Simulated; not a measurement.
# C2H9BSSi at 2 levels of theory: results, times and hardware

C2H9BSSi (SMILES BC[SiH2]CS) has 14 atoms, and is taken here as neutral and with spin multiplicity 1. A run at the r²SCAN-D4/def2-SVP level (123 basis functions) needed 1.5 s, on 2 threads of an Intel Xeon 6975P-C (Granite Rapids). Every run below took under ten seconds.

Neighbour distances include: C–S 1.83 Å, Si–C 1.91 to 1.92 Å, B–C 1.55 Å, S–H 1.33 Å. Single points, computed with an electronic-structure code. Each one ran with 2 threads of an Intel Xeon 6975P-C (Granite Rapids).
- r²SCAN-D4 (def2-SVP, 123 functions; no search from other starts): 1.5 s; energy −793.72552 hartree, HOMO–LUMO gap 3.57 eV
- HF (STO-3G, 42 functions): 0.20 s; energy −783.21125 hartree

No ratio is drawn from the two times, since the runs differ in settings.

The r²SCAN-D4/def2-SVP run was launched with `dft run input.yaml --threads 2 --pin off --max-ram 5220MiB --events-out events.jsonl --progress --plain --runs-dir runs`.

Times are wall-clock times, each measured once on a shared host, where other jobs can slow it. The times of the program are those of a development build of December 2026. Unless noted, its times include a search for a lower state from other starts. Results belong to these settings; their convergence is not shown here.
